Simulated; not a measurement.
# How long does r²SCAN take for La4Al5Br2?

The system is a periodic cell of composition La4Al5Br2. A relaxation of cell and atoms at the r²SCAN level (22 atoms, 3×3×7 k mesh) took 2.6 min, on 6 threads of an AMD EPYC 9R14 (Zen 4).

Starting cell: 22 atoms, space group Cmmm, edges of 11.787, 11.787 and 4.328 Å, angles of 90°, 90° and 93.8°, 27.27 Å³ per atom. Relaxation of cell and atoms, run with an electronic-structure code. Settings: plane waves to 500 eV with PAW (an earlier set); a 3×3×7 k mesh; no spin polarisation. r²SCAN took 2.6 min on 6 threads of an AMD EPYC 9R14 (Zen 4). Result: relaxed volume 27.95 Å³/atom, no gap.

Starting cell: 22 atoms, space group Cmmm, edges of 11.873, 11.873 and 4.359 Å, angles of 90°, 90° and 93.6°, 27.87 Å³ per atom. Relaxation of cell and atoms, computed with an electronic-structure code. Settings: plane waves to 420 eV with PAW; a 4×4×8 k mesh; no spin polarisation. PBE took 22 min on 1 thread of an Arm Neoverse V1. Result: relaxed volume 27.98 Å³/atom, no gap.

The r²SCAN run was launched with `dft run input.yaml --threads 6 --pin off --max-ram 14336MiB --backend cpu --events-out ev --progress --plain --runs-dir out`.

Times are wall-clock times, each measured once on a shared host, where other jobs can slow it. The program was a development build of December 2026, and later builds may differ in speed. The results hold for the settings shown, and need not be converged.
